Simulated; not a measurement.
# How long does r²SCAN take for C2FLi?

C2FLi has 4 atoms, and is taken here as neutral and with spin multiplicity 1. A run at the r²SCAN-D4/def2-SVP level (51 basis functions) took 1.1 s, on 1 thread of an Arm Neoverse V2. Every run below took under ten seconds.

Neighbour distances: C–C 1.32 Å, Li–F 1.79 Å, Li–C 2.00 Å. Single points, computed with an electronic-structure code. Hardware for each run: 1 thread of an Arm Neoverse V2.

| Method | Basis | Energy (hartree) | HOMO–LUMO gap (eV) | Wall time | Notes |
| --- | --- | --- | --- | --- | --- |
| r²SCAN-D4 | def2-SVP (51 functions) | −183.13416 | 3.10 | 1.1 s | no search from other starts |
| HF | STO-3G (20 functions) | −179.95905 | – | 0.10 s |  |

No ratio is drawn from the two times, since the runs differ in settings.

The r²SCAN-D4/def2-SVP run was launched with `dft run input.yaml --threads 1 --pin off --max-ram 2610MiB --events-out events.jsonl --progress --plain --runs-dir runs`.

Each time is the wall time of a single run on a host shared with other jobs, which makes it rough. The program was a development build of December 2026, and later builds may differ in speed. Unless noted, its times include a search for a lower state from other starts. Results belong to these settings; their convergence is not shown here.
